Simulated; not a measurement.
# Timings for Ti2Pd: PBE, B3LYP and more

The system is a crystal of composition Ti2Pd. A run at the B3LYP level (3 atoms, 6×6×6 k mesh) needed 69 s, on one NVIDIA H100 GPU and 2 threads of an AMD EPYC 7R13 (Zen 3). Every run below took under ten minutes.

Cell: 3 atoms, space group I4/mmm, edges of 5.481 Å, angles of 147.3°, 147.3° and 47°, 16.00 Å³ per atom. Single points with forces and stress, run with an electronic-structure code. Settings: plane waves to 420 eV with PAW; no spin polarisation.

| Method | k mesh | Gap (eV) | Pressure (GPa) | Largest force (eV/Å) | Wall time | Hardware | Notes |
| --- | --- | --- | --- | --- | --- | --- | --- |
| PBE | 8×8×8 | none | 2.6 | 0.737 | 3.0 s | 1 thread, Arm Neoverse V2 |  |
| HF | 6×6×6 | none | 8.2 | 1.612 | 3.9 min | 1 × NVIDIA H100 + 2 threads, AMD EPYC 7R13 (Zen 3) |  |
| B3LYP | 6×6×6 | none | 3.7 | 1.017 | 69 s | 1 × NVIDIA H100 + 2 threads, AMD EPYC 7R13 (Zen 3) |  |
| HSE06 | 6×6×6 | none | −0.8 | 0.820 | 2.3 min | 1 × NVIDIA H100 + 2 threads, AMD EPYC 7R13 (Zen 3) | also bands on a path |
| PBE0 | 6×6×6 | none | −0.9 | 0.820 | 56 s | 1 × NVIDIA H100 + 2 threads, AMD EPYC 7R13 (Zen 3) |  |

No ratio to PBE is drawn for B3LYP, HSE06 or PBE0, since the runs differ in hardware and settings. The forces show that the atoms are well away from equilibrium.

Starting cell: 3 atoms, space group I4/mmm, edges of 5.422 Å, angles of 146.7°, 146.7° and 47.8°, 15.96 Å³ per atom. Relaxations of cell and atoms, computed with an electronic-structure code. Settings: a 20×20×20 k mesh; no spin polarisation.

| Method | Basis | Relaxed volume (Å³/atom) | Gap (eV) | Wall time | Hardware |
| --- | --- | --- | --- | --- | --- |
| PBE | PAW, 420 eV | 16.20 | none | 5.7 min | 1 thread, Intel Xeon at 2.5 GHz (Skylake/Cascade Lake) |
| r²SCAN | PAW, 500 eV | 15.93 | none | 97 s | 4 threads, Arm Neoverse V1 |

No cost ratio is given, since the runs differ in hardware and settings.

The r²SCAN run was launched with `dft run input.yaml --threads 4 --pin off --max-ram 8192MiB --backend cpu --events-out ev --progress --plain --runs-dir out`.

Times are wall-clock times, each measured once on a host shared with other jobs, which makes it rough. Other jobs may have used the GPU too. The program was a development build of December 2026, and later builds may differ in speed. The 6×6×6 mesh is coarse, and a denser one would cost more. The results hold for the settings shown, and need not be converged.
